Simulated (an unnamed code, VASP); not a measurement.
# How long does HSE06 take for RuAs2?

The system is a crystal of composition RuAs2. A run at the HSE06 level (3 atoms, 8×8×4 k mesh) took 45 s in the unnamed code, on 2 threads of an Arm Neoverse V2.

Cell: 3 atoms, space group P-3m1, edges of 3.260, 3.260 and 5.568 Å, angles of 90°, 90° and 120°, 17.09 Å³ per atom. Single points with forces, stress, populations and fields on a grid, computed with the unnamed code. Settings: no spin polarisation. Hardware for each run: 2 threads of an Arm Neoverse V2.
- PBE (plane waves to 420 eV with PAW; 12×12×6 mesh; also bands on a path, DOS and Bader charges): 22 s; no gap, pressure 0.0 GPa, largest force 0.000 eV/Å
- r²SCAN (plane waves to 500 eV with PAW; 12×12×6 mesh): 9.8 s; no gap, pressure −2.6 GPa, largest force 0.274 eV/Å
- HSE06 (plane waves to 420 eV with PAW; 8×8×4 mesh): 45 s; no gap, pressure −6.2 GPa, largest force 0.262 eV/Å

No ratio to PBE is drawn for r²SCAN or HSE06, since the runs differ in settings.

The cell is the same as above. Single points with forces and stress, computed with VASP 6.6.1. Settings: no spin polarisation.
- PBE (plane waves to 500 eV with PAW (As, Ru_pv); 12×12×6 mesh): no gap, pressure 0.2 GPa, largest force 0.015 eV/Å
- r²SCAN (plane waves to 550 eV with PAW (As, Ru_pv); 12×12×6 mesh): no gap, pressure −2.5 GPa, largest force 0.251 eV/Å
- HSE06 (plane waves to 400 eV with PAW (As, Ru_pv); 8×8×4 mesh): no gap, pressure −6.7 GPa, largest force 0.261 eV/Å

The HSE06 (unnamed code) run was launched with `dft run input.yaml --threads 2 --pin off --max-ram 2662MiB --backend cpu --events-out ev --progress --plain --runs-dir out`.

Each time is the wall time of a single run on a host shared with other jobs, which makes it rough. The times of the unnamed code are those of a development build of December 2026. The results hold for the settings shown, and need not be converged.
